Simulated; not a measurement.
Rb4H4: results and run times by method

Rb4H4 has 8 atoms, and is taken here as neutral and with spin multiplicity 1. A run at the CCSD(T)/def2-TZVP level (156 basis functions) took 59 s, on 4 threads of an Arm Neoverse V1, building on an earlier run.

Neighbour distances: Rb–Rb 4.01 to 5.40 Å, Rb–H 2.58 to 2.94 Å. Single points, computed with an electronic-structure code. Settings: def2-TZVP (156 functions); no search from other starts; core potential; started from an earlier run. Hardware for each run: 4 threads of an Arm Neoverse V1.

Method     Energy (hartree)  Correlation energy (hartree)  HOMO–LUMO gap (eV)  Wall time  Notes
PBE-D4     −98.71600         –                             2.12                3.2 s
B97M-V     −98.83716         –                             2.48                18 s
r²SCAN-D4  −98.78055         –                             2.79                5.5 s
HF         −97.46501         –                             6.71                1.1 s
HSE06-D4   −98.71065         –                             2.86                3.7 s
PBE0-D4    −98.71894         –                             3.51                3.3 s
ωB97M-V    −98.48468         –                             6.00                16 s
RPA@PBE    −98.07678         −0.63432                      –                   6.0 s      no frozen orbitals
CCSD(T)    −97.86830         −0.40329                      –                   59 s       no frozen orbitals

No ratio to PBE-D4 is drawn for the higher levels, because of a start from an earlier run.

The CCSD(T) run was launched with:
    dft run in.yaml --threads 4 --pin off --events-out ev --progress --plain --max-ram 3916MiB

Times are wall-clock times, each measured once on a shared host, where other jobs can slow it. The program was a development build of December 2026, and later builds may differ in speed. The results hold for the settings shown, and need not be converged.
